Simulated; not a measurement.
# C2H8AlSi at 2 levels of theory: results, times and hardware

C2H8AlSi (SMILES CC[SiH+][AlH2]) has 12 atoms, and is taken here with a charge of +1 and with spin multiplicity 1. A run at the r²SCAN-D4/def2-SVP level (104 basis functions) took 2.0 s, on 2 threads of an Arm Neoverse V1. Every run below took under ten seconds.

Neighbour distances include: Al–Si 2.50 Å, Si–C 1.92 Å, C–C 1.53 Å, Si–H 1.48 Å. Single points, run with an electronic-structure code. Each run used 2 threads of an Arm Neoverse V1.

| Method | Basis | Energy (hartree) | Wall time | Notes |
| --- | --- | --- | --- | --- |
| r²SCAN-D4 | def2-SVP (104 functions) | −612.26865 | 2.0 s | no search from other starts |
| HF | STO-3G (36 functions) | −603.89117 | 0.14 s |  |

No ratio is drawn from the two times, since the runs differ in settings.

The r²SCAN-D4/def2-SVP run was launched with `dft run input.yaml --threads 2 --pin off --max-ram 4350MiB --events-out events.jsonl --progress --plain --runs-dir runs`.

Times are wall-clock times, each measured once on a host shared with other jobs, which makes it rough. The times of the program are those of a development build of December 2026. Unless noted, its times include a search for a lower state from other starts. The results hold for the settings shown, and need not be converged.
